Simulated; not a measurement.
# What r²SCAN and CCSD(T) cost for CClOSi

CClOSi (SMILES O=C=[Si+]Cl) has 4 atoms, and is taken here with a charge of +1 and with spin multiplicity 3, which need not be its ground state. A run at the CCSD(T)/def2-TZVPP level (146 basis functions) needed 89 s, on 1 thread of an Arm Neoverse V2. Every run below took under five minutes.

Neighbour distances: Si–Cl 1.99 Å, Si–C 1.84 Å, C–O 1.13 Å. Single point, computed with an electronic-structure code. Settings: def2-TZVPP (146 functions); unrestricted. CCSD(T) (12 frozen orbitals) took 89 s on 1 thread of an Arm Neoverse V2. Result: energy −861.58150 hartree, correlation energy −0.66465 hartree.

Another geometry was used too. Neighbour distances: Si–Cl 1.93 Å, Si–C 1.97 Å, C–O 1.12 Å. Single point, computed with an electronic-structure code. Settings: def2-SVP (64 functions); unrestricted; no search from other starts. r²SCAN-D4 took 2.9 s on 1 thread of an Arm Neoverse V2. Result: energy −862.20719 hartree.

The CCSD(T)/def2-TZVPP run was launched with `dft run input.yaml --threads 1 --pin off --max-ram 2610MiB --events-out events.jsonl --progress --plain --runs-dir runs`.

Each time is the wall time of a single run on a shared host, where other jobs can slow it. The times of the program are those of a development build of December 2026. Unless noted, its times include a search for a lower state from other starts. Results belong to these settings; their convergence is not shown here.
